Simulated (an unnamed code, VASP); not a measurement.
# Timings for CdS: PBE, HSE06 and more

The system is a crystal of composition CdS. A run at the HSE06 level (2 atoms, 4×4×4 k mesh) took 4.7 min in VASP, with 1 MPI rank on an AMD EPYC 7R13 (Zen 3).

Cell: 2 atoms, space group Pm-3m, edges of 3.387 Å, angles of 90°, 19.43 Å³ per atom. Single points, computed with VASP 6.6.1. Settings: plane waves to 520 eV with PAW (Cd, S); no spin polarisation.
- PBE (6×6×6 mesh): 11 s with 1 MPI rank on an AMD EPYC 7R13 (Zen 3); no gap, pressure 2.0 GPa
- r²SCAN (6×6×6 mesh): 67 s with 1 MPI rank on an Intel Xeon Platinum 8259CL (Cascade Lake); no gap, pressure 0.4 GPa
- HSE06 (4×4×4 mesh): 4.7 min with 1 MPI rank on an AMD EPYC 7R13 (Zen 3); no gap, pressure 0.9 GPa

No ratio to PBE is drawn for r²SCAN or HSE06, since the runs differ in hardware or settings. The times of r²SCAN and HSE06 include a first step with PBE, which took 12 s and 5.0 s.

Starting cell: 2 atoms, space group P4/mmm, edges of 3.416, 3.416 and 4.477 Å, angles of 90°, 26.12 Å³ per atom. Relaxations of cell and atoms, computed with the unnamed code. Settings: a 6×6×4 k mesh; no spin polarisation.
- PBE (plane waves to 420 eV with PAW): relaxed volume 19.86 Å³/atom, no gap
- r²SCAN (plane waves to 500 eV with PAW): relaxed volume 19.47 Å³/atom, no gap

Each step of the HSE06 run was launched with `mpirun -np 1 vasp_std > vasp.out`.

Each time is the wall time of a single run on a shared host, where other jobs can slow it. The unnamed code was a development build of December 2026. The 4×4×4 mesh is coarse, and a denser one would cost more. Results belong to these settings; their convergence is not shown here.
